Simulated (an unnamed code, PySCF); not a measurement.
# The cost of calculations on C5H11B

C5H11B (SMILES CC1BCCC1) has 17 atoms, and is taken here as neutral and with spin multiplicity 1. A run at the CCSD(T)/def2-SVP level (139 basis functions) needed 14 s in the unnamed code, on 4 threads of an Arm Neoverse V2.

Neighbour distances: C–C 1.53 to 1.54 Å, B–C 1.57 to 1.58 Å, C–H 1.09 to 1.10 Å, B–H 1.17 Å. NMR calculations, computed with PySCF 2.14.0 (with in-house routines). Settings: pcSseg-1 (157 functions); density fitting.

| Method | Mean C shielding (ppm) | Mean H shielding (ppm) | HOMO–LUMO gap (eV) | Notes |
| --- | --- | --- | --- | --- |
| OLYP | 148.5 | 29.54 | 4.98 | also field gradients and a triplet excitation |
| PBE0 | 153.9 | 29.56 | 7.19 | continuum solvent, methanol |

Another geometry was used too. Neighbour distances: C–C 1.52 to 1.54 Å, B–C 1.57 Å, C–H 1.10 to 1.12 Å, B–H 1.21 Å. Single points, run with the unnamed code. Each run used 4 threads of an Arm Neoverse V2.

| Method | Basis | Energy (hartree) | Correlation energy (hartree) | Wall time | Notes |
| --- | --- | --- | --- | --- | --- |
| MP2 | def2-TZVPP (340 functions) | −221.46236 | −0.96236 | 5.4 s | 6 frozen orbitals |
| CCSD(T) | def2-SVP (139 functions) | −221.15871 | −0.89270 | 14 s | 6 frozen orbitals |

No cost ratio is given, since the runs differ in settings.

Neighbour distances: C–C 1.53 to 1.54 Å, B–C 1.57 to 1.58 Å, C–H 1.09 to 1.10 Å, B–H 1.17 Å. Single point, run with the unnamed code. Settings: def2-SVP (139 functions); no search from other starts. r²SCAN-D4 took 1.4 s on 4 threads of an Arm Neoverse V2. Result: energy −221.68629 hartree.

The CCSD(T)/def2-SVP run was launched with `dft run input.yaml --threads 4 --pin off --max-ram 7830MiB --events-out events.jsonl --progress --plain --runs-dir runs`.

Times are wall-clock times, each measured once on a shared host, where other jobs can slow it. The times of the unnamed code are those of a development build of December 2026. Unless noted, its times include a search for a lower state from other starts. Results belong to these settings; their convergence is not shown here.
